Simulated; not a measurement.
Ba2CuP2O8: results and run times by method

The system is a crystal of composition Ba2CuP2O8. A run at the r²SCAN level (13 atoms, 5×5×4 k mesh) took 59 s, on 4 threads of an Intel Xeon Platinum 8259CL (Cascade Lake). Every run below took under ten minutes.

Cell: 13 atoms, space group C2/m, edges of 6.636, 6.636 and 6.916 Å, angles of 104.4°, 104.4° and 45.6°, 16.11 Å³ per atom. Single points with forces, stress and field gradients, computed with an electronic-structure code. Settings: a 5×5×4 k mesh; spin-polarised. Each one ran with 4 threads of an Intel Xeon Platinum 8259CL (Cascade Lake).

Method  Basis                            Gap (eV)  Pressure (GPa)  Largest force (eV/Å)  Net moment (μB)  Wall time  Notes
LDA+U   PAW (an earlier set), 420 eV     0.99      −4.8            0.399                 1.00             38 s       U = 4 eV on Cu; also populations
PBEsol  PAW with unfrozen cores, 680 eV  0.51      −1.4            0.090                 1.00             6.3 min
r²SCAN  PAW (an earlier set), 500 eV     1.43      −1.7            0.624                 1.00             59 s       also populations

No ratio to LDA+U is drawn for r²SCAN, since the runs differ in settings.

Starting cell: 13 atoms, space group C2/m, edges of 6.662, 6.662 and 6.980 Å, angles of 104.3°, 104.3° and 45.9°, 16.48 Å³ per atom. Relaxation at fixed volume, run with an electronic-structure code. Further output: populations. Settings: plane waves to 500 eV with PAW; a 6×6×4 k mesh; spin-polarised. r²SCAN took 97 s on 8 threads of an Intel Xeon 6975P-C (Granite Rapids). Result: gap 1.38 eV, net moment 1.00 μB.

The r²SCAN (single point) run was launched with:
    dft run input.yaml --threads 4 --pin off --max-ram 10240MiB --backend cpu --events-out ev --progress --plain --runs-dir out

Times are wall-clock times, each measured once on a host shared with other jobs, which makes it rough. The times of the program are those of a development build of December 2026. With spin, its times can include a search for a lower state. Gaps are read on the k mesh, which can miss the band edges. The results hold for the settings shown, and need not be converged.
